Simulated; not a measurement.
# C2H8O2Ti: results and run times by method

C2H8O2Ti (SMILES [CH3][Ti]([CH3])([OH])[OH]) has 13 atoms, and is taken here as neutral and with spin multiplicity 1. A run at the CCSD(T)/def2-TZVPP level (300 basis functions) took 13 min, on 4 threads of an Intel Xeon Platinum 8259CL (Cascade Lake).

Neighbour distances: Ti–O 1.78 Å, Ti–C 2.07 Å, O–H 0.95 Å, C–H 1.09 Å. Single points, run with an electronic-structure code. Each one ran with 4 threads of an Intel Xeon Platinum 8259CL (Cascade Lake).

| Method | Basis | Energy (hartree) | Correlation energy (hartree) | HOMO–LUMO gap (eV) | Dipole (D) | Wall time | Notes |
| --- | --- | --- | --- | --- | --- | --- | --- |
| LDA | def2-TZVPP (300 functions) | −1077.27667 | – | 3.44 | – | 2.2 s |  |
| revPBE-D4 | def2-TZVPP (300 functions) | −1081.01460 | – | 3.63 | – | 3.5 s |  |
| B97M-V | def2-TZVPP (300 functions) | −1080.89798 | – | 4.27 | – | 13 s |  |
| r²SCAN-D4 | def2-TZVPP (300 functions) | −1081.01043 | – | 4.10 | 2.43 | 6.5 s | also forces |
| HSE06-D4 | def2-TZVPP (300 functions) | −1080.66840 | – | 5.43 | – | 6.0 s |  |
| LC-ωPBE | def2-TZVPP (300 functions) | −1080.82725 | – | 11.46 | – | 4.5 s |  |
| PBE0-D4 | def2-TZVPP (300 functions) | −1080.68927 | – | 6.22 | – | 5.5 s |  |
| B2PLYP | def2-TZVPP (300 functions) | −1080.81209 | – | – | – | 11 s | 9 frozen orbitals |
| MP2 | def2-QZVPP (561 functions) | −1080.12432 | −1.38408 | – | – | 36 s | 9 frozen orbitals |
| RPA@PBE | def2-TZVPP (300 functions) | −1080.65148 | −2.04256 | – | – | 11 s | 9 frozen orbitals |
| CCSD(T) | def2-TZVPP (300 functions) | −1080.09018 | −1.37604 | – | – | 13 min | 9 frozen orbitals |

On like hardware and at like settings, B2PLYP/def2-TZVPP took about 5.0 times as long as LDA/def2-TZVPP, RPA@PBE/def2-TZVPP about 5.0 times and CCSD(T)/def2-TZVPP about 350 times. No ratio to LDA/def2-TZVPP is drawn for r²SCAN-D4/def2-TZVPP or MP2/def2-QZVPP, since the runs differ in settings.

The CCSD(T)/def2-TZVPP run was launched with `dft run in.yaml --threads 4 --pin off --events-out ev --progress --plain --max-ram 11315MiB`.

Times are wall-clock times, each measured once on a shared host, where other jobs can slow it. The times of the program are those of a development build of December 2026. Unless noted, its times include a search for a lower state from other starts. The results hold for the settings shown, and need not be converged.
